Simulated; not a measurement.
CuSi2HCl: results and run times by method

CuSi2HCl has 5 atoms, and is taken here with a charge of +1 and with spin multiplicity 1. A run at the r²SCAN-D4/def2-SVP level (90 basis functions) took 2.2 s, on 2 threads of an Intel Xeon Platinum 8259CL (Cascade Lake). Every run below took under ten seconds.

Neighbour distances: Cu–Si 2.30 Å, Si–Cl 2.02 Å, Si–Si 2.35 Å, Si–H 1.50 Å. Single points, run with an electronic-structure code. Hardware for each run: 2 threads of an Intel Xeon Platinum 8259CL (Cascade Lake).

Method     Basis                    Energy (hartree)  HOMO–LUMO gap (eV)  Wall time  Notes
r²SCAN-D4  def2-SVP (90 functions)  −2679.34812       0.78                2.2 s      no search from other starts
HF         STO-3G (46 functions)    −2646.46561       –                   3.6 s

No cost ratio is given, since the runs differ in settings.

The r²SCAN-D4/def2-SVP run was launched with:
    dft run input.yaml --threads 2 --pin off --max-ram 4350MiB --events-out events.jsonl --progress --plain --runs-dir runs

Times are wall-clock times, each measured once on a host shared with other jobs, which makes it rough. The times of the program are those of a development build of December 2026. Unless noted, its times include a search for a lower state from other starts. Results belong to these settings; their convergence is not shown here.
